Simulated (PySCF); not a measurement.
# The cost of calculations on C6H4F2

C6H4F2 (SMILES C#CC#CCC(F)F) has 12 atoms, and is taken here as neutral and with spin multiplicity 1. An NMR calculation at the PBE0/pcSseg-1 level (156 basis functions) took 24 s in PySCF, on 1 thread of an Arm Neoverse N1.

Neighbour distances: C–F 1.35 to 1.36 Å, C–C 1.20 to 1.53 Å, C–H 1.05 to 1.10 Å. NMR calculations, computed with PySCF 2.14.0 (with in-house routines). Settings: pcSseg-1 (156 functions); density fitting. Each one ran with 1 thread of an Arm Neoverse N1.

| Method | Mean C shielding (ppm) | Mean H shielding (ppm) | HOMO–LUMO gap (eV) | Wall time | Notes |
| --- | --- | --- | --- | --- | --- |
| B97-2 | 113.4 | 28.47 | 6.40 | 22 s |  |
| PBE0 | 112.0 | 28.36 | 6.69 | 24 s | also field gradients |

No ratio is drawn from the two times, since the runs differ in settings.

Each time is the wall time of a single run on a shared host, where other jobs can slow it. Results belong to these settings; their convergence is not shown here.
